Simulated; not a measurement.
What PBE and CCSD(T) cost for C2H4Mg

C2H4Mg has 7 atoms, and is taken here as neutral and with spin multiplicity 1. A run at the CCSD(T)/def2-TZVPP level (150 basis functions) needed 26 s, on 2 threads of an Intel Xeon Platinum 8259CL (Cascade Lake). Every run below took under a minute.

Neighbour distances: C–C 1.20 Å, C–H 1.06 to 1.07 Å, H–H 0.75 Å. No bond of normal length joins C2H2, Mg and H2, which come within 2.57 Å. Single points, run with an electronic-structure code. Settings: def2-TZVPP (150 functions). Each one ran with 2 threads of an Intel Xeon Platinum 8259CL (Cascade Lake).

Method     Energy (hartree)  Correlation energy (hartree)  HOMO–LUMO gap (eV)  Wall time  Notes
PBE-D4     −278.36640        –                             –                   2.1 s
r²SCAN-D4  −278.51285        –                             –                   3.4 s
B3LYP-D4   −278.64203        –                             –                   2.8 s
PBE0-D4    −278.39062        –                             4.50                2.1 s
ωB97M-V    −278.54733        –                             –                   6.5 s
CCSD(T)    −278.17015        −0.58158                      –                   26 s       3 frozen orbitals

At the same numerical settings on the same kind of machine, r²SCAN-D4 took about 1.6 times as long as PBE-D4, ωB97M-V about 3.2 times and CCSD(T) about 13 times.

The CCSD(T) run was launched with:
    dft run in.yaml --threads 2 --pin off --events-out ev --progress --plain --max-ram 4352MiB

Times are wall-clock times, each measured once on a shared host, where other jobs can slow it. The program was a development build of December 2026, and later builds may differ in speed. Unless noted, its times include a search for a lower state from other starts. The results hold for the settings shown, and need not be converged.
